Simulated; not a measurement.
# The cost of calculations on C4HF3N2

C4HF3N2 (SMILES Fc1cnnc(F)c1F) has 10 atoms, and is taken here as neutral and with spin multiplicity 1. A run at the CCSD(T)/def2-SVP level (131 basis functions) finished in 31 s, on 4 threads of an Arm Neoverse V1. Every run below took under a minute.

Neighbour distances include: C–F 1.32 Å, N–N 1.33 Å, C–N 1.31 to 1.33 Å, C–C 1.39 to 1.41 Å. Single points, computed with an electronic-structure code. Each run used 4 threads of an Arm Neoverse V1.

| Method | Basis | Energy (hartree) | Correlation energy (hartree) | Wall time | Notes |
| --- | --- | --- | --- | --- | --- |
| MP2 | def2-TZVPP (293 functions) | −561.15138 | −1.73551 | 8.4 s | 9 frozen orbitals |
| CCSD(T) | def2-SVP (131 functions) | −560.17130 | −1.43511 | 31 s | 9 frozen orbitals |

No cost ratio is given, since the runs differ in settings.

Another geometry was used too. Neighbour distances include: C–F 1.32 to 1.33 Å, N–N 1.29 Å, C–N 1.31 Å, C–C 1.39 to 1.41 Å. Single point, run with an electronic-structure code. Settings: def2-SVP (131 functions); no search from other starts. r²SCAN-D4 took 1.8 s on 4 threads of an Arm Neoverse V1. Result: energy −561.29474 hartree.

The CCSD(T)/def2-SVP run was launched with `dft run input.yaml --threads 4 --pin off --max-ram 7830MiB --events-out events.jsonl --progress --plain --runs-dir runs`.

Each time is the wall time of a single run on a host shared with other jobs, which makes it rough. The program was a development build of December 2026, and later builds may differ in speed. Unless noted, its times include a search for a lower state from other starts. Results belong to these settings; their convergence is not shown here.
